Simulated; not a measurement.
# What MP2 and CCSD(T) cost for GaAlSiH3OCl

GaAlSiH3OCl has 8 atoms, and is taken here as neutral and with spin multiplicity 1. A run at the CCSD(T)/def2-SVP level (115 basis functions) took 20 s, on 2 threads of an AMD EPYC 7R43 (Zen 3). Every run below took under a minute.

Neighbour distances include: Ga–Cl 2.61 Å, Ga–O 2.13 Å, Al–Cl 2.30 Å, Si–O 1.69 Å. Single points, computed with an electronic-structure code. Hardware for each run: 2 threads of an AMD EPYC 7R43 (Zen 3).

| Method | Basis | Energy (hartree) | Correlation energy (hartree) | Wall time | Notes |
| --- | --- | --- | --- | --- | --- |
| MP2 | def2-TZVPP (247 functions) | −2991.23328 | −0.81981 | 16 s | 25 frozen orbitals |
| CCSD(T) | def2-SVP (115 functions) | −2990.45324 | −0.72285 | 20 s | 25 frozen orbitals |

No ratio is drawn from the two times, since the runs differ in settings.

The CCSD(T)/def2-SVP run was launched with `dft run input.yaml --threads 2 --pin off --max-ram 4350MiB --events-out events.jsonl --progress --plain --runs-dir runs`.

Each time is the wall time of a single run on a shared host, where other jobs can slow it. The times of the program are those of a development build of December 2026. Unless noted, its times include a search for a lower state from other starts. The results hold for the settings shown, and need not be converged.
